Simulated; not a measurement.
# What BLYP and PBE0 cost for C2H9FSiSn

C2H9FSiSn (SMILES C[CH]([SnH3])[SiH2]F) has 14 atoms, and is taken here as neutral and with spin multiplicity 1. A geometry optimisation at the PBE0-D4/def2-SVP level (131 basis functions) needed 2.3 min, on 2 threads of an Intel Xeon Platinum 8259CL (Cascade Lake). Every run below took under five minutes.

Neighbour distances at the start include: Sn–C 2.13 Å, Si–F 1.61 Å, Si–C 1.91 Å, C–C 1.47 Å. Geometry optimisations, computed with an electronic-structure code. Settings: def2-SVP (131 functions); core potential.
- BLYP-D4: 42 s on 2 threads of an Intel Xeon Platinum 8581C (Emerald Rapids); energy −684.93914 hartree, dipole 1.87 D
- PBE0-D4: 2.3 min on 2 threads of an Intel Xeon Platinum 8259CL (Cascade Lake); energy −684.75204 hartree, dipole 1.97 D

No ratio is drawn from the two times, since the runs differ in hardware.

The PBE0-D4 run was launched with `dft run input.yaml --threads 2 --pin off --max-ram 3072MiB --backend cpu --events-out ev --progress --plain --runs-dir out`.

Times are wall-clock times, each measured once on a host shared with other jobs, which makes it rough. The times of the program are those of a development build of December 2026. Unless noted, its times include a search for a lower state from other starts. Results belong to these settings; their convergence is not shown here.
